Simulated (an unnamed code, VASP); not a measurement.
SnSi15C15: results and run times by method

The system is a supercell of composition SnSi15C15.

Cell: 31 atoms, edges of 6.188, 6.188 and 10.129 Å, angles of 90°, 90° and 120°, 10.83 Å³ per atom. Single points with forces, run with the unnamed code. Settings: no spin polarisation. Hardware for each run: one NVIDIA H100 GPU and 2 threads of an AMD EPYC 7R13 (Zen 3).

Method  Basis                         k mesh         Gap (eV)  Largest force (eV/Å)  Wall time
LDA     PAW (an earlier set), 420 eV  1×1×1 shifted  1.04      0.256                 3.8 s
PBE     PAW (an earlier set), 420 eV  2×2×2 shifted  0.43      1.008                 9.4 s
r²SCAN  PAW (an earlier set), 500 eV  1×1×1 shifted  1.17      0.166                 4.6 s

No ratio to PBE is drawn for r²SCAN, since the runs differ in settings.

Another structure of this composition: 31 atoms, edges of 7.586 Å, angles of 109.5°, 10.84 Å³ per atom. Single points with forces and stress, run with VASP 6.6.1. Settings: a 1×1×1 k mesh; no spin polarisation.

Method   Basis                      Gap (eV)  Pressure (GPa)  Largest force (eV/Å)  Hardware                                               Notes
PBE      PAW (C, Si, Sn_d), 520 eV  0.86      4.8             0.039                 1 MPI rank, Intel Xeon Platinum 8259CL (Cascade Lake)  also fields on a grid
r²SCANh  PAW (C, Si, Sn_d), 580 eV  1.71      0.0             0.280                 1 MPI rank, AMD EPYC (Zen 5)                           PRECFOCK = Fast

Each step of the r²SCANh run was launched with:
    mpirun -np 1 vasp_gam > vasp.out

Each time is the wall time of a single run on a shared host, where other jobs can slow it. Other jobs may have used the GPU too. The times of the unnamed code are those of a development build of December 2026. Gaps lie between the cell's highest filled and lowest empty level on the k mesh. The 1×1×1 mesh is coarse, and a denser one would cost more. The results hold for the settings shown, and need not be converged.
